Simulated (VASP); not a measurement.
# Timings for TbPo: PBE, r²SCAN and more

The system is a crystal of composition TbPo. A run at the r²SCAN level (2 atoms, 9×9×9 k mesh) took 18 min in VASP, with 1 MPI rank on an AMD EPYC 7R13 (Zen 3).

Cell: 2 atoms, space group Fm-3m, edges of 4.422 Å, angles of 60°, 30.58 Å³ per atom. Single points with populations, run with VASP 6.6.1. Settings: a 9×9×9 k mesh; spin-polarised.
- PBE (plane waves to 520 eV with PAW (Po_d, Tb); also fields on a grid): 3.0 min with 1 MPI rank on an AMD EPYC 9R45 (Zen 5); no gap, pressure 5.2 GPa, net moment 5.57 μB
- PBEsol (plane waves to 600 eV with PAW (Po_d, Tb); also fields on a grid): 3.4 min with 1 MPI rank on an Intel Xeon Platinum 8488C (Sapphire Rapids); no gap, pressure 1.8 GPa, net moment 5.58 μB
- r²SCAN (plane waves to 800 eV with PAW (Po_d, Tb)): 18 min with 1 MPI rank on an AMD EPYC 7R13 (Zen 3); no gap, pressure 4.4 GPa, net moment 5.81 μB

No ratio to PBE is drawn for r²SCAN, since the runs differ in hardware and settings. The time of r²SCAN includes a first step with PBE, which took 4.0 min.

Each step of the r²SCAN run was launched with `mpirun -np 1 vasp_std > vasp.out`.

Times are wall-clock times, each measured once on a shared host, where other jobs can slow it. Some runs may not have reached the lowest state. The results hold for the settings shown, and need not be converged.
